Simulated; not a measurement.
How long does CCSD(T) take for GaPH4?

GaPH4 has 6 atoms, and is taken here with a charge of +1 and with spin multiplicity 2. A run at the CCSD(T)/def2-TZVPP level (146 basis functions) took 1.7 min, on 2 threads of an Arm Neoverse N1.

Neighbour distances: Ga–P 2.31 Å, Ga–H 1.57 Å, P–H 1.42 Å. Single points, run with an electronic-structure code. Settings: unrestricted. Hardware for each run: 2 threads of an Arm Neoverse N1.

Method     Basis                       Energy (hartree)  Correlation energy (hartree)  Wall time  Notes
PBE-D4     def2-TZVPP (146 functions)  −2267.81010       –                             6.5 s
r²SCAN-D4  def2-TZVPP (146 functions)  −2268.22742       –                             12 s
B3LYP-D4   def2-TZVPP (146 functions)  −2268.34542       –                             8.0 s
PBE0-D4    def2-TZVPP (146 functions)  −2267.88072       –                             7.5 s
ωB97M-V    def2-TZVPP (146 functions)  −2268.11954       –                             21 s
B2PLYP     def2-TZVPP (146 functions)  −2267.76831       –                             8.5 s      14 frozen orbitals
MP2        def2-QZVPP (279 functions)  −2266.67126       −0.61123                      33 s       14 frozen orbitals
CCSD(T)    def2-TZVPP (146 functions)  −2266.40995       −0.40142                      1.7 min    14 frozen orbitals

No ratio to PBE-D4/def2-TZVPP is drawn for the higher levels, because of different settings or searches for a lower state.

The CCSD(T)/def2-TZVPP run was launched with:
    dft run in.yaml --threads 2 --pin off --events-out ev --progress --plain --max-ram 4352MiB

Each time is the wall time of a single run on a shared host, where other jobs can slow it. The program was a development build of December 2026, and later builds may differ in speed. Unless noted, its times include a search for a lower state from other starts. The results hold for the settings shown, and need not be converged.
